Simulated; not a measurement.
# How long does r²SCAN take for AuS?

The system is a crystal of composition AuS. A relaxation of cell and atoms at the r²SCAN level (2 atoms, 6×6×6 k mesh) took 27 s, on 1 thread of a virtual AMD Turin (Zen 5). Every run below took under a minute.

Starting cell: 2 atoms, space group P-6m2, edges of 3.719, 3.719 and 3.627 Å, angles of 90°, 90° and 120°, 21.72 Å³ per atom. Relaxations of cell and atoms, computed with an electronic-structure code. Settings: a 6×6×6 k mesh; no spin polarisation.

| Method | Basis | Relaxed volume (Å³/atom) | Gap (eV) | Wall time | Hardware |
| --- | --- | --- | --- | --- | --- |
| PBE | PAW, 420 eV | 19.06 | none | 5.6 s | 1 thread, Intel Xeon 6975P-C (Granite Rapids) |
| r²SCAN | PAW, 500 eV | 18.75 | none | 27 s | 1 thread, virtual AMD Turin (Zen 5) |

No ratio is drawn from the two times, since the runs differ in hardware and settings.

The r²SCAN run was launched with `dft run input.yaml --threads 1 --pin off --max-ram 3072MiB --backend cpu --events-out ev --progress --plain --runs-dir out`.

Each time is the wall time of a single run on a host shared with other jobs, which makes it rough. The times of the program are those of a development build of December 2026. Results belong to these settings; their convergence is not shown here.
